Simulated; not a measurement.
# What HF and r²SCAN cost for C4H7F3Se

C4H7F3Se (SMILES CC(F)(F)C[Se]CF) has 15 atoms, and is taken here as neutral and with spin multiplicity 1. A run at the r²SCAN-D4/def2-SVP level (165 basis functions) finished in 2.7 s, on 4 threads of an Arm Neoverse V1. Every run below took under ten seconds.

Neighbour distances: C–Se 1.97 to 1.98 Å, C–F 1.35 to 1.37 Å, C–C 1.51 to 1.52 Å, C–H 1.09 Å. Single points, computed with an electronic-structure code. Each run used 4 threads of an Arm Neoverse V1.
- r²SCAN-D4 (def2-SVP, 165 functions; no search from other starts): 2.7 s; energy −2856.85146 hartree
- HF (STO-3G, 60 functions): 0.34 s; energy −2821.37648 hartree

No cost ratio is given, since the runs differ in settings.

The r²SCAN-D4/def2-SVP run was launched with `dft run input.yaml --threads 4 --pin off --max-ram 7830MiB --events-out events.jsonl --progress --plain --runs-dir runs`.

Times are wall-clock times, each measured once on a host shared with other jobs, which makes it rough. The program was a development build of December 2026, and later builds may differ in speed. Unless noted, its times include a search for a lower state from other starts. The results hold for the settings shown, and need not be converged.
